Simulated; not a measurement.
# C3H9ClHf at 2 levels of theory: results, times and hardware

C3H9ClHf has 14 atoms, and is taken here with a charge of +1 and with spin multiplicity 2. A run at the PBE-QIDH/def2-TZVP level (224 basis functions) finished in 26 s, on 4 threads of an Arm Neoverse V2. Every run below took under five minutes.

Neighbour distances: Hf–Cl 2.37 Å, Hf–C 2.20 Å, C–H 1.11 Å. Single point, computed with an electronic-structure code. Settings: def2-SVPD (194 functions); unrestricted; core potential. PBE0 took 1.8 min on 2 threads of an Arm Neoverse V1. Result: energy −627.13682 hartree.

Another geometry was used too. Neighbour distances: Hf–Cl 2.64 Å, Hf–C 2.47 Å, C–H 1.23 Å. The geometry need not be a minimum. Single point, run with an electronic-structure code. Settings: def2-TZVP (224 functions); unrestricted; core potential. PBE-QIDH (8 frozen orbitals) took 26 s on 4 threads of an Arm Neoverse V2. Result: energy −627.07085 hartree.

The PBE-QIDH/def2-TZVP run was launched with `dft run in.yaml --threads 4 --pin off --events-out ev --progress --plain --max-ram 11315MiB`.

Each time is the wall time of a single run on a shared host, where other jobs can slow it. The times of the program are those of a development build of December 2026. Unless noted, its times include a search for a lower state from other starts. The results hold for the settings shown, and need not be converged.
